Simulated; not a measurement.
B6Ge7Si51: results and run times by method

The system is a supercell of composition B6Ge7Si51. A relaxation of the atoms and part of the cell at the r²SCAN level (64 atoms, 2×2×2 shifted k mesh) needed 6.3 min, on 8 threads of an Intel Xeon Platinum 8259CL (Cascade Lake).

Starting cell: 64 atoms, edges of 10.888 Å, angles of 90°, 20.17 Å³ per atom. Relaxation of the atoms and part of the cell, computed with an electronic-structure code. Settings: plane waves to 500 eV with PAW; a 2×2×2 shifted k mesh; no spin polarisation. r²SCAN took 6.3 min on 8 threads of an Intel Xeon Platinum 8259CL (Cascade Lake). Result: relaxed volume 19.29 Å³/atom, gap 0.03 eV.

Another structure of this composition, at the start: 64 atoms, edges of 10.867 Å, angles of 90°, 20.05 Å³ per atom. Relaxation of the atoms and part of the cell, computed with an electronic-structure code. Settings: plane waves to 420 eV with PAW; a 2×2×2 shifted k mesh; no spin polarisation. PBEsol took 3.5 min on 8 threads of an Intel Xeon Platinum 8259CL (Cascade Lake). Result: relaxed volume 19.11 Å³/atom, gap 0.03 eV.

The r²SCAN run was launched with:
    dft run input.yaml --threads 8 --pin off --max-ram 20480MiB --backend cpu --events-out ev --progress --plain --runs-dir out

Each time is the wall time of a single run on a host shared with other jobs, which makes it rough. The times of the program are those of a development build of December 2026. Gaps lie between the cell's highest filled and lowest empty level on the k mesh. Results belong to these settings; their convergence is not shown here.
